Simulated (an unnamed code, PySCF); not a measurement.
# How long does PBE0 take for C4H11B2N?

C4H11B2N (SMILES BN(C)BCC=C) has 18 atoms, and is taken here as neutral and with spin multiplicity 1. An NMR calculation at the PBE0/pcSseg-1 level (174 basis functions) needed 1.7 min in PySCF, on 1 thread of an Intel Xeon at 2.5 GHz.

Neighbour distances include: C–N 1.46 Å, C–C 1.32 to 1.50 Å, B–N 1.41 to 1.42 Å, B–C 1.60 Å. Single points, computed with the unnamed code. Each one ran with 4 threads of an Arm Neoverse V1.

| Method | Basis | Energy (hartree) | Notes |
| --- | --- | --- | --- |
| r²SCAN-D4 | def2-SVP (153 functions) | −263.15391 | no search from other starts |
| HF | STO-3G (46 functions) | −258.55824 |  |

Another geometry was used too. Neighbour distances include: C–N 1.46 Å, B–N 1.41 to 1.42 Å, C–C 1.32 to 1.50 Å, B–C 1.59 Å. NMR calculation with field gradients, run with PySCF 2.14.0 (with in-house routines). Settings: pcSseg-1 (174 functions); density fitting. PBE0 took 1.7 min on 1 thread of an Intel Xeon at 2.5 GHz. Result: mean C shielding 99.3 ppm, mean H shielding 27.27 ppm, HOMO–LUMO gap 5.83 eV.

A busy host probably lengthened the run of PBE0.

The r²SCAN-D4/def2-SVP run was launched with `dft run input.yaml --threads 4 --pin off --max-ram 7830MiB --events-out events.jsonl --progress --plain --runs-dir runs`.

Each time is the wall time of a single run on a host shared with other jobs, which makes it rough. Results belong to these settings; their convergence is not shown here.
